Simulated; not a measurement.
# Timings for NbB6: PBE, CCSD(T) and more

NbB6 has 7 atoms, and is taken here as neutral and with spin multiplicity 4, which need not be its ground state. A run at the CCSD(T)/def2-SVP level (115 basis functions) finished in 46 s, on 4 threads of an Arm Neoverse V1, building on an earlier run.

Neighbour distances: Nb–B 2.03 to 2.15 Å, B–B 1.53 to 1.79 Å. Single points, run with an electronic-structure code. Settings: unrestricted; no search from other starts. Hardware for each run: 4 threads of an Arm Neoverse V1.

| Method | Basis | Energy (hartree) | Correlation energy (hartree) | Wall time | Notes |
| --- | --- | --- | --- | --- | --- |
| LDA | def2-TZVP (226 functions) | −204.09205 | – | 2.6 s | core potential; started from an earlier run |
| PBE-D4 | def2-TZVP (226 functions) | −205.65450 | – | 5.0 s | core potential; started from an earlier run |
| r²SCAN-D4 | def2-TZVP (226 functions) | −205.79023 | – | 12 s | core potential; started from an earlier run |
| HF | STO-3G (57 functions) | −3861.84005 | – | 0.90 s |  |
| PBE0-D4 | def2-TZVP (226 functions) | −205.62669 | – | 17 s | core potential; started from an earlier run |
| ωB97M-V | def2-TZVP (226 functions) | −205.65864 | – | 66 s | core potential; started from an earlier run |
| MP2 | def2-TZVP (226 functions) | −205.06957 | −0.85588 | 16 s | 6 frozen orbitals; core potential; started from an earlier run |
| CCSD(T) | def2-SVP (115 functions) | −204.84656 | −0.80699 | 46 s | 6 frozen orbitals; core potential; started from an earlier run |

No ratio to PBE-D4/def2-TZVP is drawn for the higher levels, because of different settings or a start from an earlier run. ⟨S²⟩ of the unrestricted determinant reaches 4.84, against 3.75 for a pure spin state. The T1 diagnostic reaches 0.071, so coupled cluster is less dependable here than usual.

The CCSD(T)/def2-SVP run was launched with `dft run in.yaml --threads 4 --pin off --events-out ev --progress --plain --max-ram 4787MiB`.

Times are wall-clock times, each measured once on a shared host, where other jobs can slow it. The times of the program are those of a development build of December 2026. Results belong to these settings; their convergence is not shown here.
